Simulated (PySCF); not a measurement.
# Timings for C5H7NSe: WP04 and PBE0

C5H7NSe (SMILES C=C(CC#N)[Se]C) has 14 atoms, and is taken here as neutral and with spin multiplicity 1. An NMR calculation at the PBE0/pcSseg-1 level (178 basis functions) needed 24 s in PySCF, on 1 thread of an Arm Neoverse V2.

Neighbour distances: C–Se 1.93 to 1.94 Å, C–N 1.14 Å, C–C 1.32 to 1.51 Å, C–H 1.08 to 1.10 Å. NMR calculations, run with PySCF 2.14.0 (with in-house routines). Settings: density fitting. Each run used 1 thread of an Arm Neoverse V2.

| Method | Basis | Mean C shielding (ppm) | Mean H shielding (ppm) | HOMO–LUMO gap (eV) | Wall time | Notes |
| --- | --- | --- | --- | --- | --- | --- |
| PBE0 | pcSseg-1 (178 functions) | 101.2 | 28.21 | 6.35 | 24 s | also field gradients |
| WP04 | 3-21G (90 functions) | 125.8 | 29.87 | 5.58 | 9.0 s | continuum solvent, acetonitrile |

No ratio is drawn from the two times, since the runs differ in settings.

Times are wall-clock times, each measured once on a shared host, where other jobs can slow it. The results hold for the settings shown, and need not be converged.
